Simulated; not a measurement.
# The cost of calculations on GeSi4H12

GeSi4H12 (SMILES [SiH3][Ge]([SiH3])([SiH3])[SiH3]) has 17 atoms, and is taken here as neutral and with spin multiplicity 1. A run at the CCSD(T)/def2-TZVPP level (384 basis functions) took 17 s, on one NVIDIA H100 GPU and 2 threads of an AMD EPYC 7R13 (Zen 3). Every run below took under a minute.

Neighbour distances: Ge–Si 2.38 Å, Si–H 1.49 Å. Single points, run with an electronic-structure code. Each one ran with one NVIDIA H100 GPU and 2 threads of an AMD EPYC 7R13 (Zen 3).

| Method | Basis | Energy (hartree) | Correlation energy (hartree) | HOMO–LUMO gap (eV) | Wall time | Notes |
| --- | --- | --- | --- | --- | --- | --- |
| LDA | def2-TZVPP (384 functions) | −3234.32059 | – | 5.54 | 2.2 s |  |
| revPBE-D4 | def2-TZVPP (384 functions) | −3241.87361 | – | 5.85 | 2.8 s |  |
| B97M-V | def2-TZVPP (384 functions) | −3241.55263 | – | 6.33 | 4.6 s |  |
| r²SCAN-D4 | def2-TZVPP (384 functions) | −3242.12125 | – | 6.36 | 3.5 s | also forces |
| HSE06-D4 | def2-TZVPP (384 functions) | −3241.46483 | – | 6.86 | 4.6 s |  |
| PBE0-D4 | def2-TZVPP (384 functions) | −3241.49310 | – | 7.61 | 2.8 s |  |
| r²SCAN0-D4 | def2-TZVPP (384 functions) | −3242.09205 | – | 7.96 | 5.5 s |  |
| PBE-QIDH | def2-TZVPP (384 functions) | −3240.81017 | – | – | 3.1 s | 29 frozen orbitals |
| MP2 | def2-QZVPP (729 functions) | −3239.29722 | −1.08268 | – | 11 s | 29 frozen orbitals |
| RPA@PBE | def2-TZVPP (384 functions) | −3239.51401 | −1.47170 | – | 5.5 s | 29 frozen orbitals |
| CCSD(T) | def2-TZVPP (384 functions) | −3239.04227 | −0.90471 | – | 17 s | 29 frozen orbitals |

No ratio to LDA/def2-TZVPP is drawn for the higher levels, because of different settings or a GPU on a shared host.

The CCSD(T)/def2-TZVPP run was launched with `dft run in.yaml --threads 2 --pin off --events-out ev --progress --plain --max-ram 22528MiB --backend cuda --devices 0, --max-vram 18GiB`.

Times are wall-clock times, each measured once on a host shared with other jobs, which makes it rough. Other jobs may have used the GPU too. The times of the program are those of a development build of December 2026. Unless noted, its times include a search for a lower state from other starts. Results belong to these settings; their convergence is not shown here.
